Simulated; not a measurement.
What PBEsol and HSE06 cost for AuGa32P32

The system is a supercell of composition AuGa32P32 with a charge of +1 per cell. A run at the HSE06 level (65 atoms, 1×1×1 shifted k mesh) finished in 24 s, on one NVIDIA GB200 GPU and 8 threads of an Arm Neoverse V2. Every run below took under a minute.

Cell: 65 atoms, edges of 10.877 Å, angles of 90°, 19.80 Å³ per atom. Single point with forces, populations and analysis of states, run with an electronic-structure code. Settings: plane waves to 420 eV with PAW; a 1×1×1 shifted k mesh; no spin polarisation; symmetry off. HSE06 took 24 s on one NVIDIA GB200 GPU and 8 threads of an Arm Neoverse V2. Result: gap 2.50 eV, largest force 0.063 eV/Å.

Starting cell: 65 atoms, edges of 10.877 Å, angles of 90°, 19.80 Å³ per atom. Its atoms' positions may differ from those above. Relaxation of the atoms, computed with an electronic-structure code. Further output: populations. Settings: plane waves to 420 eV with PAW; a 1×1×1 shifted k mesh; no spin polarisation; symmetry off. PBEsol took 13 s on one NVIDIA GB200 GPU and 8 threads of an Arm Neoverse V2. Result: gap 1.64 eV.

The HSE06 run was launched with:
    dft run in.yaml --threads 8 --pin off --max-ram 118750MiB --runs-dir r --events-out ev --progress --plain --backend cuda --devices 0, --max-vram 170GiB

Times are wall-clock times, each measured once on a host shared with other jobs, which makes it rough. Other jobs may have used the GPU too. The program was a development build of December 2026, and later builds may differ in speed. Gaps lie between the cell's highest filled and lowest empty level on the k mesh. Results belong to these settings; their convergence is not shown here.
